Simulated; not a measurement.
# How long does HSE06 take for ZnO6I2?

The system is a crystal of composition ZnO6I2. A run at the HSE06 level (18 atoms, 4×4×2 k mesh) took 3.2 min, on one NVIDIA H100 GPU and 4 threads of an AMD EPYC 7R13 (Zen 3). Every run below took under five minutes.

Cell: 18 atoms, space group P2_1, edges of 5.494, 5.173 and 9.419 Å, angles of 90°, 90.5° and 90°, 14.87 Å³ per atom. Single points with forces, stress and bands on a path, computed with an electronic-structure code. Settings: no spin polarisation. Each one ran with one NVIDIA H100 GPU and 4 threads of an AMD EPYC 7R13 (Zen 3).
- PBE (plane waves to 420 eV with PAW; 6×6×4 mesh): 35 s; gap 3.32 eV, pressure 5.3 GPa, largest force 0.959 eV/Å
- r²SCAN (plane waves to 500 eV with PAW; 6×6×4 mesh): 20 s; gap 3.72 eV, pressure 0.0 GPa, largest force 0.002 eV/Å
- HSE06 (plane waves to 420 eV with PAW; 4×4×2 mesh): 3.2 min; gap 4.80 eV, pressure −1.2 GPa, largest force 0.746 eV/Å
- PBE0 (plane waves to 420 eV with PAW; 4×4×2 mesh): 2.5 min; gap 5.55 eV, pressure −1.3 GPa, largest force 0.755 eV/Å

No ratio to PBE is drawn for r²SCAN, HSE06 or PBE0, since the runs differ in settings.

Starting cell: 18 atoms, space group P2_1, edges of 5.557, 5.457 and 9.404 Å, angles of 90°, 90.5° and 90°, 15.84 Å³ per atom. Relaxation of cell and atoms, computed with an electronic-structure code. Settings: plane waves to 500 eV with PAW; a 4×4×4 k mesh; no spin polarisation. r²SCAN took 66 s on one NVIDIA H100 GPU and 2 threads of an AMD EPYC 7R13 (Zen 3). Result: relaxed volume 14.87 Å³/atom, gap 3.77 eV.

Times are wall-clock times, each measured once on a host shared with other jobs, which makes it rough. Other jobs may have used the GPU too. The program was a development build of December 2026, and later builds may differ in speed. Gaps are read on the k mesh, which can miss the band edges. Results belong to these settings; their convergence is not shown here.
